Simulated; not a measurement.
What PBE and MP2 cost for Sn4Ge3

Sn4Ge3 has 7 atoms, and is taken here as neutral and with spin multiplicity 1. A run at the MP2/def2-SVP level (200 basis functions) took 9.5 s, on 4 threads of an AMD EPYC 7B13 (Zen 3), building on an earlier run.

Neighbour distances: Sn–Sn 3.04 to 3.07 Å, Sn–Ge 2.80 to 2.98 Å, Ge–Ge 2.62 Å. Single points, run with an electronic-structure code. Settings: no search from other starts; core potential; started from an earlier run. Each run used 4 threads of an AMD EPYC 7B13 (Zen 3).

Method     Basis                      Energy (hartree)  Correlation energy (hartree)  HOMO–LUMO gap (eV)  Dipole (D)  Wall time  Notes
PBE-D4     def2-TZVP (344 functions)  −7087.59678       –                             1.62                0.60        9.5 s      also forces
r²SCAN-D4  def2-TZVP (344 functions)  −7088.79538       –                             1.81                –           16 s
LC-ωPBE    def2-TZVP (344 functions)  −7087.67696       –                             6.42                –           13 s
PBE0-D4    def2-TZVP (344 functions)  −7087.75942       –                             2.89                –           28 s
B2PLYP     def2-TZVP (344 functions)  −7086.56959       –                             –                   –           35 s       43 frozen orbitals
MP2        def2-SVP (200 functions)   −7079.99293       −1.13933                      –                   –           9.5 s      43 frozen orbitals

No ratio to PBE-D4/def2-TZVP is drawn for the higher levels, since the runs differ in settings.

The MP2/def2-SVP run was launched with:
    dft run in.yaml --threads 4 --pin off --events-out ev --progress --plain --max-ram 4787MiB

Each time is the wall time of a single run on a shared host, where other jobs can slow it. The times of the program are those of a development build of December 2026. The results hold for the settings shown, and need not be converged.
